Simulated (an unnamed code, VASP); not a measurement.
# Ru2Si: results and run times by method

The system is a crystal of composition Ru2Si. A relaxation of cell and atoms at the r²SCAN level (3 atoms, 6×6×6 k mesh) finished in 20 min in VASP, with 1 MPI rank on an Intel Xeon.

Starting cell: 3 atoms, space group P6/mmm, edges of 3.435, 3.435 and 3.709 Å, angles of 90°, 90° and 120°, 12.64 Å³ per atom. Relaxation of cell and atoms, run with VASP 6.6.1. Settings: plane waves to 550 eV with PAW (Ru_pv, Si); a 6×6×6 k mesh; no spin polarisation. r²SCAN took 20 min with 1 MPI rank on an Intel Xeon. Result: relaxed volume 13.65 Å³/atom, no gap.

The time of r²SCAN includes a first relaxation with PBE, which took 2.9 min.

Starting cell: 3 atoms, space group P6/mmm, edges of 3.451, 3.451 and 3.838 Å, angles of 90°, 90° and 120°, 13.19 Å³ per atom. Relaxation of cell and atoms, computed with the unnamed code. Settings: plane waves to 420 eV with PAW; a 7×7×5 k mesh; no spin polarisation; PBE. Result: relaxed volume 13.92 Å³/atom, no gap.

Each step of the r²SCAN run was launched with `mpirun -np 1 vasp_std > vasp.out`.

Each time is the wall time of a single run on a shared host, where other jobs can slow it. Results belong to these settings; their convergence is not shown here.
